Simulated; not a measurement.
# Timings for Be3Se3: PBE, CCSD(T) and more

Be3Se3 has 6 atoms, and is taken here with a charge of +1 and with spin multiplicity 2. A run at the CCSD(T)/def2-SVP level (123 basis functions) finished in 88 s, on 4 threads of an Intel Xeon Platinum 8375C (Ice Lake), building on an earlier run. Every run below took under five minutes.

Neighbour distances: Be–Se 2.03 to 2.04 Å. Single points, computed with an electronic-structure code. Settings: unrestricted; no search from other starts. Each run used 4 threads of an Intel Xeon Platinum 8375C (Ice Lake).

| Method | Basis | Energy (hartree) | Correlation energy (hartree) | Wall time | Notes |
| --- | --- | --- | --- | --- | --- |
| PBE-D4 | def2-TZVP (201 functions) | −7247.68115 | – | 5.0 s | started from an earlier run |
| PBE0-D4 | def2-TZVP (201 functions) | −7247.91956 | – | 13 s |  |
| r²SCANh-D4 | def2-TZVP (201 functions) | −7248.77579 | – | 14 s | started from an earlier run |
| CCSD(T) | def2-SVP (123 functions) | −7243.24433 | −0.78093 | 88 s | 27 frozen orbitals; started from an earlier run |

No ratio to PBE-D4/def2-TZVP is drawn for PBE0-D4/def2-TZVP, r²SCANh-D4/def2-TZVP or CCSD(T)/def2-SVP, because of different settings or a start from an earlier run.

The CCSD(T)/def2-SVP run was launched with `dft run in.yaml --threads 4 --pin off --events-out ev --progress --plain --max-ram 4787MiB`.

Times are wall-clock times, each measured once on a shared host, where other jobs can slow it. The times of the program are those of a development build of December 2026. The results hold for the settings shown, and need not be converged.
